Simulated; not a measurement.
# C3H8SSi2 at 4 levels of theory: results, times and hardware

C3H8SSi2 (SMILES CC#C[SiH2]S[SiH3]) has 14 atoms, and is taken here as neutral and with spin multiplicity 1. A run at the CCSD(T)/def2-SVP level (136 basis functions) finished in 13 s, on 4 threads of an Arm Neoverse V1.

Neighbour distances include: Si–S 2.15 Å, Si–C 1.82 Å, C–C 1.22 to 1.45 Å, Si–H 1.49 Å. Single points, computed with an electronic-structure code. Each run used 4 threads of an Arm Neoverse V1.
- PBE0 (def2-SVPD, 199 functions; also forces): 5.4 s; energy −1095.39286 hartree, HOMO–LUMO gap 6.74 eV, dipole 2.82 D
- MP2 (def2-TZVPP, 331 functions; 18 frozen orbitals): 7.5 s; energy −1094.64592 hartree, correlation energy −0.89835 hartree
- CCSD(T) (def2-SVP, 136 functions; 18 frozen orbitals): 13 s; energy −1094.09038 hartree, correlation energy −0.81843 hartree

No ratio to PBE0/def2-SVPD is drawn for MP2/def2-TZVPP or CCSD(T)/def2-SVP, since the runs differ in settings.

Another geometry was used too. Neighbour distances include: Si–S 2.13 to 2.17 Å, Si–C 1.84 Å, C–C 1.21 to 1.44 Å, Si–H 1.45 to 1.46 Å. Single point, computed with an electronic-structure code. Settings: def2-SVP (136 functions); no search from other starts. r²SCAN-D4 took 1.8 s on 4 threads of an Arm Neoverse V1. Result: energy −1095.75428 hartree.

The CCSD(T)/def2-SVP run was launched with `dft run input.yaml --threads 4 --pin off --max-ram 7830MiB --events-out events.jsonl --progress --plain --runs-dir runs`.

Times are wall-clock times, each measured once on a shared host, where other jobs can slow it. The program was a development build of December 2026, and later builds may differ in speed. Unless noted, its times include a search for a lower state from other starts. Results belong to these settings; their convergence is not shown here.
